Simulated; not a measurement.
# What PBE and B2PLYP cost for C2H2NiO2

C2H2NiO2 has 7 atoms, and is taken here with a charge of +1 and with spin multiplicity 2. A run at the B2PLYP/def2-TZVP level (181 basis functions) took 15 s, on 2 threads of an Intel Xeon Platinum 8375C (Ice Lake), building on an earlier run.

Neighbour distances: Ni–C 1.75 Å, C–O 1.15 Å, Ni–H 1.51 Å. Single points, computed with an electronic-structure code. Settings: def2-TZVP (181 functions); unrestricted; no search from other starts; started from an earlier run. Hardware for each run: 2 threads of an Intel Xeon Platinum 8375C (Ice Lake).

| Method | Energy (hartree) | Wall time | Notes |
| --- | --- | --- | --- |
| PBE-D4 | −1735.48192 | 6.5 s |  |
| revPBE-D4 | −1735.81718 | 7.0 s |  |
| r²SCAN-D4 | −1735.82727 | 9.0 s |  |
| CAM-B3LYP-D4 | −1735.93595 | 16 s |  |
| PBE0-D4 | −1735.43956 | 21 s |  |
| r²SCANh-D4 | −1735.77912 | 26 s |  |
| B2PLYP | −1735.57145 | 15 s | 9 frozen orbitals |

No ratio to PBE-D4 is drawn for the higher levels, because of a start from an earlier run.

The B2PLYP run was launched with `dft run in.yaml --threads 2 --pin off --events-out ev --progress --plain --max-ram 4352MiB`.

Each time is the wall time of a single run on a shared host, where other jobs can slow it. The times of the program are those of a development build of December 2026. Results belong to these settings; their convergence is not shown here.
